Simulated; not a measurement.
SiH6Se: results and run times by method

SiH6Se has 8 atoms, and is taken here as neutral and with spin multiplicity 1. A run at the CCSD(T)/def2-TZVPP level (174 basis functions) took 37 s, on 2 threads of an Arm Neoverse V1. Every run below took under a minute.

Neighbour distances: Se–H 1.47 Å, Si–H 1.48 to 1.49 Å. No bond of normal length joins SiH4 and H2Se, which come within 3.37 Å. Single points, computed with an electronic-structure code. Each run used 2 threads of an Arm Neoverse V1.

Method     Basis                       Energy (hartree)  Correlation energy (hartree)  HOMO–LUMO gap (eV)  Wall time  Notes
BLYP-D4    def2-TZVPP (174 functions)  −2694.66515       –                             –                   1.6 s
PBE-D4     def2-TZVPP (174 functions)  −2694.11067       –                             –                   1.6 s
B97M-V     def2-TZVPP (174 functions)  −2694.12463       –                             –                   8.0 s
r²SCAN-D4  def2-TZVPP (174 functions)  −2694.59275       –                             –                   3.8 s
HF         STO-3G (33 functions)       −2662.60018       –                             –                   0.15 s
B3LYP-D4   def2-TZVPP (174 functions)  −2694.71329       –                             –                   2.3 s
PBE0-D4    def2-TZVPP (174 functions)  −2694.22392       –                             7.18                2.3 s
ωB97M-V    def2-TZVPP (174 functions)  −2694.45397       –                             –                   8.0 s
B2PLYP     def2-TZVPP (174 functions)  −2694.12828       –                             –                   3.9 s      14 frozen orbitals
MP2        def2-QZVPP (339 functions)  −2693.06591       −0.74735                      –                   13 s       14 frozen orbitals
RPA@PBE    def2-TZVPP (174 functions)  −2692.99735       −0.77276                      –                   3.3 s      14 frozen orbitals
CCSD(T)    def2-TZVPP (174 functions)  −2692.75227       −0.49077                      –                   37 s       14 frozen orbitals

On like hardware and at like settings, B2PLYP/def2-TZVPP took about 2.5 times as long as PBE-D4/def2-TZVPP, RPA@PBE/def2-TZVPP about 2.1 times and CCSD(T)/def2-TZVPP about 24 times. No ratio to PBE-D4/def2-TZVPP is drawn for MP2/def2-QZVPP, since the runs differ in settings.

The CCSD(T)/def2-TZVPP run was launched with:
    dft run in.yaml --threads 2 --pin off --events-out ev --progress --plain --max-ram 4352MiB

Each time is the wall time of a single run on a host shared with other jobs, which makes it rough. The program was a development build of December 2026, and later builds may differ in speed. Unless noted, its times include a search for a lower state from other starts. The results hold for the settings shown, and need not be converged.
